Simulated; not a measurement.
# What PBE and r²SCAN cost for Co8Al8O

The system is a supercell of composition Co8Al8O. A run at the r²SCAN level (17 atoms, 3×3×3 k mesh) needed 8.5 s, on one NVIDIA H100 GPU and 2 threads of an AMD EPYC 7R13 (Zen 3).

Cell: 17 atoms, edges of 5.703 Å, angles of 90°, 10.91 Å³ per atom. Single points with forces, computed with an electronic-structure code. Settings: no spin polarisation. Hardware for each run: one NVIDIA H100 GPU and 2 threads of an AMD EPYC 7R13 (Zen 3).
- PBE (plane waves to 420 eV with PAW (an earlier set); 6×6×6 mesh): 21 s; no gap, largest force 0.081 eV/Å
- r²SCAN (plane waves to 500 eV with PAW (an earlier set); 3×3×3 mesh): 8.5 s; no gap, largest force 0.248 eV/Å

No ratio is drawn from the two times, since the runs differ in settings.

Times are wall-clock times, each measured once on a host shared with other jobs, which makes it rough. Other jobs may have used the GPU too. The times of the program are those of a development build of December 2026. Results belong to these settings; their convergence is not shown here.
